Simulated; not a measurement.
# How long does CCSD(T) take for C3H8GeO?

C3H8GeO has 13 atoms, and is taken here with a charge of +1 and with spin multiplicity 2. A run at the CCSD(T)/def2-TZVPP level (284 basis functions) finished in 21 s, on one NVIDIA H100 GPU and 2 threads of an AMD EPYC 7R13 (Zen 3). Every run below took under a minute.

Neighbour distances include: Ge–O 1.79 Å, Ge–C 1.99 Å, C–O 1.41 Å, C–C 1.52 Å. Single points, computed with an electronic-structure code. Settings: unrestricted. Each one ran with one NVIDIA H100 GPU and 2 threads of an AMD EPYC 7R13 (Zen 3).

| Method | Basis | Energy (hartree) | Correlation energy (hartree) | Wall time | Notes |
| --- | --- | --- | --- | --- | --- |
| PBE-D4 | def2-TZVPP (284 functions) | −2270.58525 | – | 4.4 s |  |
| r²SCAN-D4 | def2-TZVPP (284 functions) | −2271.01461 | – | 5.5 s |  |
| B3LYP-D4 | def2-TZVPP (284 functions) | −2271.20300 | – | 6.5 s |  |
| PBE0-D4 | def2-TZVPP (284 functions) | −2270.64806 | – | 6.0 s |  |
| ωB97M-V | def2-TZVPP (284 functions) | −2270.92002 | – | 7.5 s |  |
| B2PLYP | def2-TZVPP (284 functions) | −2270.60141 | – | 5.5 s | 13 frozen orbitals |
| MP2 | def2-QZVPP (557 functions) | −2269.62031 | −1.28333 | 12 s | 13 frozen orbitals |
| CCSD(T) | def2-TZVPP (284 functions) | −2269.33676 | −1.05083 | 21 s | 13 frozen orbitals |

No ratio to PBE-D4/def2-TZVPP is drawn for the higher levels, because of different settings or searches for a lower state.

The CCSD(T)/def2-TZVPP run was launched with `dft run in.yaml --threads 2 --pin off --events-out ev --progress --plain --max-ram 32768MiB --backend cuda --devices 0, --max-vram 18GiB`.

Each time is the wall time of a single run on a host shared with other jobs, which makes it rough. Other jobs may have used the GPU too. The times of the program are those of a development build of December 2026. Unless noted, its times include a search for a lower state from other starts. The results hold for the settings shown, and need not be converged.
